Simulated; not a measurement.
# What PBE and r²SCAN cost for ZrAu2Cd

The system is a crystal of composition ZrAu2Cd. A relaxation of cell and atoms at the r²SCAN level (4 atoms, 12×12×12 k mesh) finished in 48 s, on 1 thread of an AMD EPYC 9R14 (Zen 4). Every run below took under five minutes.

Starting cell: 4 atoms, space group Fm-3m, edges of 4.761 Å, angles of 60°, 19.08 Å³ per atom. Relaxations of cell and atoms, computed with an electronic-structure code. Settings: a 12×12×12 k mesh; no spin polarisation.

| Method | Basis | Relaxed volume (Å³/atom) | Gap (eV) | Wall time | Hardware |
| --- | --- | --- | --- | --- | --- |
| PBE | PAW, 420 eV | 19.45 | none | 64 s | 1 thread, Arm Neoverse V2 |
| r²SCAN | PAW, 500 eV | 19.04 | none | 48 s | 1 thread, AMD EPYC 9R14 (Zen 4) |

No ratio is drawn from the two times, since the runs differ in hardware and settings.

The r²SCAN run was launched with `dft run input.yaml --threads 1 --pin off --max-ram 2560MiB --backend cpu --events-out ev --progress --plain --runs-dir out`.

Times are wall-clock times, each measured once on a shared host, where other jobs can slow it. The program was a development build of December 2026, and later builds may differ in speed. The results hold for the settings shown, and need not be converged.
